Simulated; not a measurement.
# CH5GeO2: results and run times by method

CH5GeO2 (SMILES [CH3][Ge]([OH])[OH]) has 9 atoms, and is taken here as neutral and with spin multiplicity 2. A run at the CCSD(T)/def2-TZVPP level (211 basis functions) took 7.8 min, on 4 threads of an Arm Neoverse V1.

Neighbour distances: Ge–O 1.79 Å, Ge–C 1.95 Å, O–H 0.96 Å, C–H 1.09 Å. Single points, computed with an electronic-structure code. Settings: unrestricted. Each one ran with 4 threads of an Arm Neoverse V1.

| Method | Basis | Energy (hartree) | Correlation energy (hartree) | Dipole (D) | Wall time | Notes |
| --- | --- | --- | --- | --- | --- | --- |
| BLYP-D4 | def2-TZVPP (211 functions) | −2268.70248 | – | – | 2.7 s |  |
| revPBE-D4 | def2-TZVPP (211 functions) | −2268.47499 | – | – | 2.7 s |  |
| B97M-V | def2-TZVPP (211 functions) | −2268.24157 | – | – | 12 s |  |
| r²SCAN-D4 | def2-TZVPP (211 functions) | −2268.57593 | – | 1.39 | 7.0 s | also forces |
| CAM-B3LYP-D4 | def2-TZVPP (211 functions) | −2268.73394 | – | – | 4.9 s |  |
| HSE06-D4 | def2-TZVPP (211 functions) | −2268.20206 | – | – | 4.4 s |  |
| PBE0-D4 | def2-TZVPP (211 functions) | −2268.21080 | – | – | 4.1 s |  |
| PBE-QIDH | def2-TZVPP (211 functions) | −2267.85408 | – | – | 6.5 s | 12 frozen orbitals |
| MP2 | def2-QZVPP (410 functions) | −2267.25528 | −1.21205 | – | 26 s | 12 frozen orbitals |
| RPA@PBE | def2-TZVPP (211 functions) | −2267.32853 | −1.40491 | – | 7.5 s | 12 frozen orbitals |
| CCSD(T) | def2-TZVPP (211 functions) | −2266.93907 | −0.94748 | – | 7.8 min | 12 frozen orbitals |

No ratio to BLYP-D4/def2-TZVPP is drawn for the higher levels, because of different settings or searches for a lower state.

The CCSD(T)/def2-TZVPP run was launched with `dft run in.yaml --threads 4 --pin off --events-out ev --progress --plain --max-ram 10444MiB`.

Times are wall-clock times, each measured once on a shared host, where other jobs can slow it. The times of the program are those of a development build of December 2026. Unless noted, its times include a search for a lower state from other starts. Results belong to these settings; their convergence is not shown here.
